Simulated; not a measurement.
# What PBE and CCSD(T) cost for Ge3

Ge3 has 3 atoms, and is taken here with a charge of −1 and with spin multiplicity 2. A run at the CCSD(T)/def2-SVPD level (114 basis functions) needed 19 s, on 4 threads of an Arm Neoverse V1, building on an earlier run. Every run below took under a minute.

Neighbour distances: Ge–Ge 2.40 to 2.61 Å. Single points, run with an electronic-structure code. Settings: unrestricted; no search from other starts. Each one ran with 4 threads of an Arm Neoverse V1.

| Method | Basis | Energy (hartree) | Correlation energy (hartree) | Wall time | Notes |
| --- | --- | --- | --- | --- | --- |
| LDA | def2-TZVPD (162 functions) | −6221.62204 | – | 1.7 s | started from an earlier run |
| PBE-D4 | def2-TZVPD (162 functions) | −6230.14295 | – | 3.0 s | started from an earlier run |
| r²SCAN-D4 | def2-TZVPD (162 functions) | −6231.04236 | – | 11 s | started from an earlier run; also forces |
| HF | def2-TZVPD (162 functions) | −6226.12356 | – | 7.5 s | started from an earlier run |
| B3LYP-D4 | 6-31G (81 functions) | −6230.14445 | – | 2.4 s |  |
| PBE0-D4 | def2-TZVPD (162 functions) | −6230.28768 | – | 7.0 s | started from an earlier run |
| r²SCAN0-D4 | def2-TZVPD (162 functions) | −6230.98114 | – | 15 s | started from an earlier run |
| PBE-QIDH | def2-TZVPD (162 functions) | −6229.28693 | – | 11 s | 27 frozen orbitals; started from an earlier run |
| MP2 | def2-TZVPD (162 functions) | −6226.83610 | −0.71254 | 8.0 s | 27 frozen orbitals; started from an earlier run |
| RPA@PBE | def2-TZVPD (162 functions) | −6227.11225 | −1.05809 | 4.8 s | 27 frozen orbitals; started from an earlier run |
| CCSD(T) | def2-SVPD (114 functions) | −6226.01014 | −0.67717 | 19 s | 27 frozen orbitals; started from an earlier run |

No ratio to PBE-D4/def2-TZVPD is drawn for the higher levels, because of different settings or a start from an earlier run. The highest filled level lies above zero in at least one run, where the extra charge is then held only by the finite basis.

The CCSD(T)/def2-SVPD run was launched with `dft run in.yaml --threads 4 --pin off --events-out ev --progress --plain --max-ram 3916MiB`.

Times are wall-clock times, each measured once on a host shared with other jobs, which makes it rough. The times of the program are those of a development build of December 2026. Results belong to these settings; their convergence is not shown here.
